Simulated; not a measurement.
# The cost of calculations on CMgO2S

CMgO2S (SMILES [O][C][O][Mg][S]) has 5 atoms, and is taken here as neutral and with spin multiplicity 3, which need not be its ground state. A run at the r²SCAN-D4/def2-SVP level (78 basis functions) needed 32 s, on 2 threads of an Arm Neoverse V1. Every run below took under a minute.

Neighbour distances: Mg–S 2.45 Å, Mg–O 2.50 Å, C–O 1.14 to 1.15 Å. Single points, run with an electronic-structure code. Settings: unrestricted. Hardware for each run: 2 threads of an Arm Neoverse V1.

| Method | Basis | Energy (hartree) | Wall time | Notes |
| --- | --- | --- | --- | --- |
| r²SCAN-D4 | def2-SVP (78 functions) | −786.35111 | 32 s | no search from other starts |
| HF | STO-3G (33 functions) | −775.27444 | 0.69 s |  |

No cost ratio is given, since the runs differ in settings.

The r²SCAN-D4/def2-SVP run was launched with `dft run input.yaml --threads 2 --pin off --max-ram 4350MiB --events-out events.jsonl --progress --plain --runs-dir runs`.

Times are wall-clock times, each measured once on a shared host, where other jobs can slow it. The program was a development build of December 2026, and later builds may differ in speed. Unless noted, its times include a search for a lower state from other starts. The results hold for the settings shown, and need not be converged.
